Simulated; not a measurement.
# What PBE and ωB97M-V cost for Ti2H6O7

Ti2H6O7 has 15 atoms, and is taken here as neutral and with spin multiplicity 1. A run at the ωB97M-V/def2-TZVPP level (429 basis functions) finished in 14 s, on 8 threads of an Intel Xeon 6975P-C (Granite Rapids). Every run below took under a minute.

Neighbour distances: Ti–Ti 2.86 Å, Ti–O 1.72 to 1.77 Å, Ti–H 2.36 to 2.37 Å, O–H 0.96 Å. Single point with forces, computed with an electronic-structure code. Settings: def2-TZVPP (429 functions). ωB97M-V took 14 s on 8 threads of an Intel Xeon 6975P-C (Granite Rapids). Result: energy −2229.52082 hartree, dipole 0.44 D.

Neighbour distances at the start: Ti–Ti 2.86 Å, Ti–O 1.72 to 1.78 Å, Ti–H 2.38 Å, O–H 0.96 to 0.97 Å. Geometry optimisation, run with an electronic-structure code. Settings: def2-SVP (190 functions); no search from other starts. PBE-D4 took 36 s on 4 threads of an Arm Neoverse V2. Result: energy −2228.00749 hartree, HOMO–LUMO gap 4.26 eV, dipole 2.14 D.

The ωB97M-V/def2-TZVPP run was launched with `dft run input.yaml --threads 8 --pin off --max-ram 18432MiB --backend cpu --events-out ev --progress --plain --runs-dir out`.

Times are wall-clock times, each measured once on a shared host, where other jobs can slow it. The times of the program are those of a development build of December 2026. Unless noted, its times include a search for a lower state from other starts. The results hold for the settings shown, and need not be converged.
